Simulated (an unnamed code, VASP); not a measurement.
# MoSi2: results and run times by method

The system is a crystal of composition MoSi2. A relaxation of cell and atoms at the HSE06 level (3 atoms, 8×8×8 k mesh) finished in 3.5 min in the unnamed code, on one NVIDIA H100 GPU and 2 threads of an AMD EPYC 7R13 (Zen 3).

Starting cell: 3 atoms, space group I4/mmm, edges of 4.535 Å, angles of 138.7°, 138.7° and 59.9°, 13.42 Å³ per atom. Relaxations of cell and atoms, computed with the unnamed code. Settings: no spin polarisation.

| Method | Basis | k mesh | Relaxed volume (Å³/atom) | Gap (eV) | Wall time | Hardware | Notes |
| --- | --- | --- | --- | --- | --- | --- | --- |
| PBE | PAW, 420 eV | 12×12×12 | 13.58 | none | 13 s | 2 threads, Arm Neoverse V1 |  |
| RPBE | PAW, 420 eV | 12×12×12 | 13.75 | none | 16 s | 2 threads, Arm Neoverse V1 |  |
| r²SCAN | PAW, 500 eV | 12×12×12 | 13.36 | none | 44 s | 2 threads, Arm Neoverse V1 | also fields on a grid |
| HSE06 | PAW, 420 eV | 8×8×8 | 13.23 | none | 3.5 min | 1 × NVIDIA H100 + 2 threads, AMD EPYC 7R13 (Zen 3) |  |
| PBE0 | PAW, 420 eV | 8×8×8 | 13.21 | none | 4.0 min | 1 × NVIDIA H100 + 2 threads, AMD EPYC 7R13 (Zen 3) |  |

No ratio to PBE is drawn for r²SCAN, HSE06 or PBE0, since the runs differ in hardware or settings.

The cell is the same as at the start above. Single points with forces and stress, computed with VASP 6.6.1. Settings: plane waves to 520 eV with PAW (Mo_sv, Si); no spin polarisation.

| Method | k mesh | Gap (eV) | Pressure (GPa) | Largest force (eV/Å) | Hardware |
| --- | --- | --- | --- | --- | --- |
| LDA | 12×12×12 | none | −5.5 | 0.366 | 1 MPI rank, Intel Xeon 6975P-C (Granite Rapids) |
| r²SCAN | 12×12×12 | none | −1.0 | 0.348 | 1 MPI rank, Intel Xeon 6975P-C (Granite Rapids) |
| B3LYP | 6×6×6 | none | 5.1 | 0.453 | 2 MPI ranks, AMD EPYC 7R13 (Zen 3) |

Each step of the B3LYP run was launched with `mpirun -np 2 vasp_std > vasp.out`.

Times are wall-clock times, each measured once on a shared host, where other jobs can slow it. Other jobs may have used the GPU too. The times of the unnamed code are those of a development build of December 2026. The 6×6×6 mesh is coarse, and a denser one would cost more. Results belong to these settings; their convergence is not shown here.
